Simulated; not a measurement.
# Timings for CH6LiSi2: r²SCAN, CCSD(T) and more

CH6LiSi2 (SMILES [Li][CH2][SiH+][SiH3]) has 10 atoms, and is taken here with a charge of +1 and with spin multiplicity 1. A run at the CCSD(T)/def2-TZVP level (155 basis functions) finished in 18 s, on 2 threads of an Arm Neoverse V1. Every run below took under a minute.

Neighbour distances include: Si–Si 2.36 Å, Si–C 1.83 Å, Li–C 2.04 Å, Si–H 1.47 to 1.48 Å. Single points, computed with an electronic-structure code. Each one ran with 2 threads of an Arm Neoverse V1.

| Method | Basis | Energy (hartree) | Wall time | Notes |
| --- | --- | --- | --- | --- |
| r²SCAN-D4 | def2-SVP (89 functions) | −627.62566 | 1.8 s | no search from other starts |
| HF | STO-3G (34 functions) | −619.24442 | 0.14 s |  |

No ratio is drawn from the two times, since the runs differ in settings.

Another geometry was used too. Neighbour distances include: Si–Si 2.35 Å, Si–C 1.74 Å, Li–C 2.13 Å, Si–H 1.49 Å. Single point, computed with an electronic-structure code. Settings: def2-TZVP (155 functions). CCSD(T) (11 frozen orbitals) took 18 s on 2 threads of an Arm Neoverse V1. Result: energy −626.98511 hartree, correlation energy −0.50102 hartree.

The CCSD(T)/def2-TZVP run was launched with `dft run input.yaml --threads 2 --pin off --max-ram 4350MiB --events-out events.jsonl --progress --plain --runs-dir runs`.

Each time is the wall time of a single run on a shared host, where other jobs can slow it. The program was a development build of December 2026, and later builds may differ in speed. Unless noted, its times include a search for a lower state from other starts. The results hold for the settings shown, and need not be converged.
